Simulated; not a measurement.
# How long does CCSD(T) take for CH6NPSi?

CH6NPSi (SMILES C=NP[SiH3]) has 10 atoms, and is taken here as neutral and with spin multiplicity 1. A run at the CCSD(T)/def2-TZVPP level (230 basis functions) needed 5.1 min, on 2 threads of an AMD EPYC. Every run below took under ten minutes.

Neighbour distances include: Si–P 2.26 Å, P–N 1.72 Å, C–N 1.26 Å, P–H 1.42 Å. Single points, run with an electronic-structure code. Hardware for each run: 2 threads of an AMD EPYC.

| Method | Basis | Energy (hartree) | Correlation energy (hartree) | HOMO–LUMO gap (eV) | Dipole (D) | Wall time | Notes |
| --- | --- | --- | --- | --- | --- | --- | --- |
| BLYP-D4 | def2-TZVPP (230 functions) | −727.31219 | – | 3.91 | – | 13 s |  |
| revPBE-D4 | def2-TZVPP (230 functions) | −727.20999 | – | 3.93 | – | 12 s |  |
| B97M-V | def2-TZVPP (230 functions) | −727.16629 | – | 4.45 | – | 35 s |  |
| r²SCAN-D4 | def2-TZVPP (230 functions) | −727.22714 | – | 4.30 | 1.36 | 23 s | also forces |
| BHLYP-D4 | def2-TZVPP (230 functions) | −727.28351 | – | 8.03 | – | 23 s |  |
| HSE06-D4 | def2-TZVPP (230 functions) | −726.95500 | – | 5.22 | – | 21 s |  |
| PBE0-D4 | def2-TZVPP (230 functions) | −726.97437 | – | 6.00 | – | 19 s |  |
| PBE-QIDH | def2-TZVPP (230 functions) | −726.77816 | – | – | – | 37 s | 12 frozen orbitals |
| MP2 | def2-QZVPP (434 functions) | −726.21977 | −0.68832 | – | – | 1.9 min | 12 frozen orbitals |
| RPA@PBE | def2-TZVPP (230 functions) | −726.57419 | −1.12446 | – | – | 13 s | 12 frozen orbitals |
| CCSD(T) | def2-TZVPP (230 functions) | −726.23250 | −0.72448 | – | – | 5.1 min | 12 frozen orbitals |

At the same numerical settings on the same kind of machine, RPA@PBE/def2-TZVPP took about 0.36 times as long as B97M-V/def2-TZVPP, and CCSD(T)/def2-TZVPP about 8.7 times. A ratio under one can come from fewer iterations or a quieter host. No ratio to B97M-V/def2-TZVPP is drawn for the other higher levels, because of different settings or possibly different loads on the hosts.

The CCSD(T)/def2-TZVPP run was launched with `dft run in.yaml --threads 2 --pin off --events-out ev --progress --plain --max-ram 4352MiB`.

Times are wall-clock times, each measured once on a host shared with other jobs, which makes it rough. The times of the program are those of a development build of December 2026. Unless noted, its times include a search for a lower state from other starts. The results hold for the settings shown, and need not be converged.
